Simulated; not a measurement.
Timings for C5H12N2: r²SCAN, CCSD(T) and more

C5H12N2 (SMILES NC1CCCNC1) has 19 atoms, and is taken here as neutral and with spin multiplicity 1. A run at the CCSD(T)/def2-SVP level (158 basis functions) took 55 s, on 4 threads of an Arm Neoverse V1. Every run below took under a minute.

Neighbour distances: C–N 1.46 Å, C–C 1.53 to 1.54 Å, N–H 1.02 Å, C–H 1.10 to 1.12 Å. Single points, run with an electronic-structure code. Each one ran with 4 threads of an Arm Neoverse V1.

Method   Basis                       Energy (hartree)  Correlation energy (hartree)  HOMO–LUMO gap (eV)  Dipole (D)  Wall time  Notes
PBE0     def2-SVPD (236 functions)   −306.69611        –                             6.92                2.08        7.8 s      also forces
MP2      def2-TZVPP (385 functions)  −306.61575        −1.28546                      –                   –           13 s       7 frozen orbitals
CCSD(T)  def2-SVP (158 functions)    −306.15025        −1.15818                      –                   –           55 s       7 frozen orbitals

No ratio to PBE0/def2-SVPD is drawn for MP2/def2-TZVPP or CCSD(T)/def2-SVP, since the runs differ in settings.

Another geometry was used too. Neighbour distances: C–N 1.45 Å, C–C 1.53 to 1.54 Å, N–H 1.01 to 1.02 Å, C–H 1.09 to 1.10 Å. Single point, computed with an electronic-structure code. Settings: def2-SVP (158 functions); no search from other starts. r²SCAN-D4 took 2.2 s on 4 threads of an Arm Neoverse V1. Result: energy −306.84283 hartree.

The CCSD(T)/def2-SVP run was launched with:
    dft run input.yaml --threads 4 --pin off --max-ram 7830MiB --events-out events.jsonl --progress --plain --runs-dir runs

Times are wall-clock times, each measured once on a host shared with other jobs, which makes it rough. The times of the program are those of a development build of December 2026. Unless noted, its times include a search for a lower state from other starts. Results belong to these settings; their convergence is not shown here.
